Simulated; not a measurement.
# La2Cl6 at 3 levels of theory: results, times and hardware

La2Cl6 has 8 atoms, and is taken here with a charge of −1 and with spin multiplicity 2. A run at the PBE0-D4/def2-TZVP level (302 basis functions) finished in 43 s, on 4 threads of an Arm Neoverse V2. Every run below took under five minutes.

Neighbour distances: La–La 3.38 Å, La–Cl 2.61 to 2.87 Å. Single points, run with an electronic-structure code. Settings: def2-TZVP (302 functions); unrestricted; no search from other starts; core potential. Each one ran with 4 threads of an Arm Neoverse V2.

| Method | Energy (hartree) | Wall time | Notes |
| --- | --- | --- | --- |
| PBE-D4 | −2824.01465 | 17 s | started from an earlier run |
| r²SCAN-D4 | −2824.95897 | 89 s | started from an earlier run |
| PBE0-D4 | −2824.19972 | 43 s |  |

No ratio to PBE-D4 is drawn for r²SCAN-D4 or PBE0-D4, because of different settings or a start from an earlier run. The highest filled level lies above zero in at least one run, where the extra charge is then held only by the finite basis.

The PBE0-D4 run was launched with `dft run in.yaml --threads 4 --pin off --events-out ev --progress --plain --max-ram 6963MiB`.

Times are wall-clock times, each measured once on a host shared with other jobs, which makes it rough. The program was a development build of December 2026, and later builds may differ in speed. Results belong to these settings; their convergence is not shown here.
